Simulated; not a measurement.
# CCuSi: results and run times by method

CCuSi (SMILES [Si+]#[C][Cu]) has 3 atoms, and is taken here with a charge of +1 and with spin multiplicity 3, which need not be its ground state. A run at the CCSD(T)/def2-TZVPP level (137 basis functions) took 6.9 min, on 1 thread of an AMD EPYC (Zen 3). Every run below took under ten minutes.

Neighbour distances: Cu–C 1.84 Å, Si–C 1.80 Å. Single points, run with an electronic-structure code. Settings: unrestricted. Each one ran with 1 thread of an AMD EPYC (Zen 3).

| Method | Basis | Energy (hartree) | Correlation energy (hartree) | Wall time | Notes |
| --- | --- | --- | --- | --- | --- |
| PBE0 | def2-TZVPD (128 functions) | −1967.30032 | – | 58 s | also forces |
| CCSD(T) | def2-TZVPP (137 functions) | −1966.36515 | −0.97127 | 6.9 min | 11 frozen orbitals |

No cost ratio is given, since the runs differ in settings.

The CCSD(T)/def2-TZVPP run was launched with `dft run input.yaml --threads 1 --pin off --max-ram 2610MiB --events-out events.jsonl --progress --plain --runs-dir runs`.

Each time is the wall time of a single run on a host shared with other jobs, which makes it rough. The times of the program are those of a development build of December 2026. Unless noted, its times include a search for a lower state from other starts. Results belong to these settings; their convergence is not shown here.
